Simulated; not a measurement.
Timings for AlSiSO: r²SCAN, PBE0 and more

AlSiSO (SMILES [Al][O][Si]#[S+]) has 4 atoms, and is taken here with a charge of +1 and with spin multiplicity 3, which need not be its ground state. A run at the PBE0/def2-TZVPD level (172 basis functions) took 4.7 min, on 1 thread of an AMD EPYC (Zen 3).

Neighbour distances: Si–S 2.05 Å, Si–O 1.62 Å, Al–O 1.67 Å. Single points, computed with an electronic-structure code. Settings: unrestricted. Hardware for each run: 1 thread of an AMD EPYC (Zen 3).

Method     Basis                    Energy (hartree)  Wall time  Notes
r²SCAN-D4  def2-SVP (68 functions)  −1004.61519       8.7 s      no search from other starts
HF         STO-3G (32 functions)    −991.50539        8.1 s

No cost ratio is given, since the runs differ in settings.

Another geometry was used too. Neighbour distances: Si–S 1.90 Å, Si–O 1.56 Å, Al–O 1.89 Å. Single point, run with an electronic-structure code. Settings: def2-TZVPD (172 functions); unrestricted. PBE0 took 4.7 min on 1 thread of an AMD EPYC (Zen 3). Result: energy −1004.62846 hartree.

The PBE0/def2-TZVPD run was launched with:
    dft run input.yaml --threads 1 --pin off --max-ram 2610MiB --events-out events.jsonl --progress --plain --runs-dir runs

Times are wall-clock times, each measured once on a host shared with other jobs, which makes it rough. The program was a development build of December 2026, and later builds may differ in speed. Unless noted, its times include a search for a lower state from other starts. Results belong to these settings; their convergence is not shown here.
